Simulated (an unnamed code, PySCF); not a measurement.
# Timings for C3H10BPSi: r²SCAN, CCSD(T) and more

C3H10BPSi (SMILES BP[SiH2]C(=C)C) has 16 atoms, and is taken here as neutral and with spin multiplicity 1. A run at the CCSD(T)/def2-SVP level (142 basis functions) took 15 s in the unnamed code, on 4 threads of an Arm Neoverse V2.

Neighbour distances include: Si–P 2.26 Å, Si–C 1.89 Å, B–P 1.85 Å, C–C 1.35 to 1.51 Å. Single points, computed with the unnamed code. Hardware for each run: 4 threads of an Arm Neoverse V2.

| Method | Basis | Energy (hartree) | Correlation energy (hartree) | Wall time | Notes |
| --- | --- | --- | --- | --- | --- |
| MP2 | def2-TZVPP (348 functions) | −774.70841 | −0.88337 | 8.4 s | 14 frozen orbitals |
| CCSD(T) | def2-SVP (142 functions) | −774.28052 | −0.83028 | 15 s | 14 frozen orbitals |

No ratio is drawn from the two times, since the runs differ in settings.

Another geometry was used too. Neighbour distances include: Si–P 2.24 Å, B–P 1.83 Å, Si–C 1.89 Å, C–C 1.33 to 1.50 Å. TDDFT calculation with polarisability and fields on a grid, computed with PySCF 2.14.0 (with in-house routines). Settings: def2-SVPD (208 functions); density fitting; PBE0 (6 singlets and 2 triplets). Result: lowest singlet excitation 4.68 eV, HOMO–LUMO gap 5.61 eV.

Another geometry was used too. Neighbour distances include: Si–P 2.23 Å, Si–C 1.89 Å, B–P 1.83 Å, C–C 1.33 to 1.50 Å. Single point, computed with the unnamed code. Settings: def2-SVP (142 functions); no search from other starts. r²SCAN-D4 took 1.6 s on 4 threads of an Arm Neoverse V2. Result: energy −775.54489 hartree.

The CCSD(T)/def2-SVP run was launched with `dft run input.yaml --threads 4 --pin off --max-ram 7830MiB --events-out events.jsonl --progress --plain --runs-dir runs`.

Times are wall-clock times, each measured once on a shared host, where other jobs can slow it. The unnamed code was a development build of December 2026, and later builds may differ in speed. Unless noted, its times include a search for a lower state from other starts. The results hold for the settings shown, and need not be converged.
